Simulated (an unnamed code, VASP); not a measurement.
# How long does HSE06 take for B4Sb3As?

The system is a crystal of composition B4Sb3As. A run at the HSE06 level (8 atoms, 4×2×4 k mesh) took 2.8 min in the unnamed code, on 4 threads of an Arm Neoverse V1.

Cell: 8 atoms, space group Pmm2, edges of 3.632, 7.267 and 5.133 Å, angles of 90°, 16.93 Å³ per atom. Single points with forces, stress and bands on a path, computed with the unnamed code. Settings: no spin polarisation. Each one ran with 4 threads of an Arm Neoverse V1.
- PBE (plane waves to 420 eV with PAW; 8×4×6 mesh; also fields on a grid): 26 s; gap 0.72 eV, pressure 1.5 GPa, largest force 0.038 eV/Å
- r²SCAN (plane waves to 500 eV with PAW; 8×4×6 mesh): 34 s; gap 0.84 eV, pressure 0.0 GPa, largest force 0.005 eV/Å
- HSE06 (plane waves to 420 eV with PAW; 4×2×4 mesh): 2.8 min; gap 1.29 eV, pressure −1.3 GPa, largest force 0.041 eV/Å
- PBE0 (plane waves to 420 eV with PAW; 4×2×4 mesh; also fields on a grid): 3.0 min; gap 1.98 eV, pressure −1.4 GPa, largest force 0.045 eV/Å

No ratio to PBE is drawn for r²SCAN, HSE06 or PBE0, since the runs differ in settings.

Starting cell: 8 atoms, space group Pmm2, edges of 3.649, 7.300 and 5.156 Å, angles of 90°, 17.17 Å³ per atom. Relaxation of cell and atoms, computed with VASP 6.6.1. Settings: plane waves to 550 eV with PAW (As, B, Sb); a 6×4×4 k mesh; no spin polarisation; r²SCAN. Result: relaxed volume 17.00 Å³/atom, gap 0.86 eV.

r²SCAN includes a first relaxation with PBE.

The HSE06 run was launched with `dft run input.yaml --threads 4 --pin off --max-ram 6451MiB --backend cpu --events-out ev --progress --plain --runs-dir out`.

Times are wall-clock times, each measured once on a shared host, where other jobs can slow it. The unnamed code was a development build of December 2026, and later builds may differ in speed. Gaps are read on the k mesh, which can miss the band edges. Results belong to these settings; their convergence is not shown here.
